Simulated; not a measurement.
# CH6FGaSn at 12 levels of theory: results, times and hardware

CH6FGaSn (SMILES F[CH2][GaH][SnH3]) has 10 atoms, and is taken here as neutral and with spin multiplicity 1. A run at the CCSD(T)/def2-SVP level (116 basis functions) took 23 s, on 2 threads of an Arm Neoverse V2. Every run below took under a minute.

Neighbour distances include: Ga–Sn 2.62 Å, Ga–C 1.99 Å, C–F 1.39 Å, Sn–H 1.71 Å. Single points, run with an electronic-structure code. Settings: core potential. Each one ran with 2 threads of an Arm Neoverse V2.

| Method | Basis | Energy (hartree) | Correlation energy (hartree) | HOMO–LUMO gap (eV) | Dipole (D) | Wall time | Notes |
| --- | --- | --- | --- | --- | --- | --- | --- |
| LDA | def2-TZVPP (244 functions) | −2276.32518 | – | 3.27 | – | 2.3 s |  |
| BLYP-D4 | def2-TZVPP (244 functions) | −2280.72720 | – | 3.28 | – | 4.4 s |  |
| B97M-V | def2-TZVPP (244 functions) | −2280.33434 | – | 3.66 | – | 19 s |  |
| r²SCAN-D4 | def2-TZVPP (244 functions) | −2280.73763 | – | 3.79 | 1.82 | 9.0 s | also forces |
| HF | def2-TZVP (196 functions) | −2277.41910 | – | – | 2.24 | 4.9 s | also forces |
| HSE06-D4 | def2-TZVPP (244 functions) | −2280.33605 | – | 4.45 | – | 7.5 s |  |
| PBE0-D4 | def2-TZVPP (244 functions) | −2280.34572 | – | 5.20 | – | 7.0 s |  |
| r²SCAN0-D4 | def2-TZVPP (244 functions) | −2280.66689 | – | 5.47 | – | 11 s |  |
| B2PLYP | def2-TZVPP (244 functions) | −2280.06221 | – | – | – | 12 s | 15 frozen orbitals |
| MP2 | def2-TZVPP (244 functions) | −2278.40788 | −0.98730 | – | – | 8.0 s | 15 frozen orbitals |
| RPA@PBE | def2-TZVPP (244 functions) | −2278.88088 | −1.53595 | – | – | 12 s | 15 frozen orbitals |
| CCSD(T) | def2-SVP (116 functions) | −2277.70156 | −0.71069 | – | – | 23 s | 15 frozen orbitals |

On like hardware and at like settings, B2PLYP/def2-TZVPP took about 5.2 times as long as LDA/def2-TZVPP, MP2/def2-TZVPP about 3.5 times and RPA@PBE/def2-TZVPP about 5.2 times. No ratio to LDA/def2-TZVPP is drawn for r²SCAN-D4/def2-TZVPP or CCSD(T)/def2-SVP, since the runs differ in settings.

The CCSD(T)/def2-SVP run was launched with `dft run in.yaml --threads 2 --pin off --events-out ev --progress --plain --max-ram 4352MiB`.

Times are wall-clock times, each measured once on a host shared with other jobs, which makes it rough. The program was a development build of December 2026, and later builds may differ in speed. Unless noted, its times include a search for a lower state from other starts. The results hold for the settings shown, and need not be converged.
